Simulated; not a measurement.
Timings for C15H14: PBE, RPA@PBE and more

C15H14 (SMILES CC1(C)c2ccccc2-c2ccccc21) has 29 atoms, and is taken here as neutral and with spin multiplicity 1. A run at the RPA@PBE/def2-SVP level (280 basis functions) needed 23 s, on 4 threads of an Arm Neoverse V2, building on an earlier run. Every run below took under five minutes.

Neighbour distances: C–C 1.39 to 1.53 Å, C–H 1.09 to 1.10 Å. Single points, computed with an electronic-structure code. Each run used 4 threads of an Arm Neoverse V2.

Method     Basis                       Energy (hartree)  Correlation energy (hartree)  HOMO–LUMO gap (eV)  Dipole (D)  Wall time  Notes
PBE-D4     def2-SVP (280 functions)    −578.91839        –                             3.65                –           7.0 s      no search from other starts; started from an earlier run
r²SCAN-D4  def2-TZVP (549 functions)   −579.92403        –                             3.85                0.53        39 s       no search from other starts; started from an earlier run; also forces
HF         STO-3G (89 functions)       −569.24826        –                             11.98               –           0.95 s     no search from other starts
HSE06      def2-mTZVP (327 functions)  −579.47428        –                             –                   0.49        46 s       unrestricted; also forces
PBE0-D4    def2-SVP (280 functions)    −578.98888        –                             5.32                –           14 s       no search from other starts; started from an earlier run
PBE0-DH    cc-pVDZ (280 functions)     −579.37134        –                             –                   –           1.7 min    15 frozen orbitals; no search from other starts; density fitting; also forces
MP2        def2-SVP (280 functions)    −577.76257        −1.98265                      –                   –           19 s       15 frozen orbitals; no search from other starts; started from an earlier run
RPA@PBE    def2-SVP (280 functions)    −578.78024        −3.09879                      –                   –           23 s       15 frozen orbitals; no search from other starts; started from an earlier run

No ratio to PBE-D4/def2-SVP is drawn for the higher levels, because of different settings or a start from an earlier run.

The RPA@PBE/def2-SVP run was launched with:
    dft run in.yaml --threads 4 --pin off --events-out ev --progress --plain --max-ram 6963MiB

Each time is the wall time of a single run on a shared host, where other jobs can slow it. The times of the program are those of a development build of December 2026. Unless noted, its times include a search for a lower state from other starts. Results belong to these settings; their convergence is not shown here.
